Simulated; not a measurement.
# Timings for GeSiHClF: HF and r²SCAN

GeSiHClF (SMILES [F][Ge+]=[SiH]Cl) has 5 atoms, and is taken here with a charge of +1 and with spin multiplicity 1. A run at the r²SCAN-D4/def2-SVP level (87 basis functions) needed 1.4 s, on 2 threads of an Intel Xeon Platinum 8259CL (Cascade Lake). Every run below took under ten seconds.

Neighbour distances: Ge–Si 2.66 Å, Ge–F 1.76 Å, Si–Cl 1.97 Å, Si–H 1.48 Å. Single points, computed with an electronic-structure code. Each run used 2 threads of an Intel Xeon Platinum 8259CL (Cascade Lake).

| Method | Basis | Energy (hartree) | HOMO–LUMO gap (eV) | Wall time | Notes |
| --- | --- | --- | --- | --- | --- |
| r²SCAN-D4 | def2-SVP (87 functions) | −2926.20713 | 2.66 | 1.4 s | no search from other starts |
| HF | STO-3G (42 functions) | −2890.37281 | – | 0.36 s |  |

No ratio is drawn from the two times, since the runs differ in settings.

The r²SCAN-D4/def2-SVP run was launched with `dft run input.yaml --threads 2 --pin off --max-ram 4350MiB --events-out events.jsonl --progress --plain --runs-dir runs`.

Times are wall-clock times, each measured once on a host shared with other jobs, which makes it rough. The program was a development build of December 2026, and later builds may differ in speed. Unless noted, its times include a search for a lower state from other starts. The results hold for the settings shown, and need not be converged.
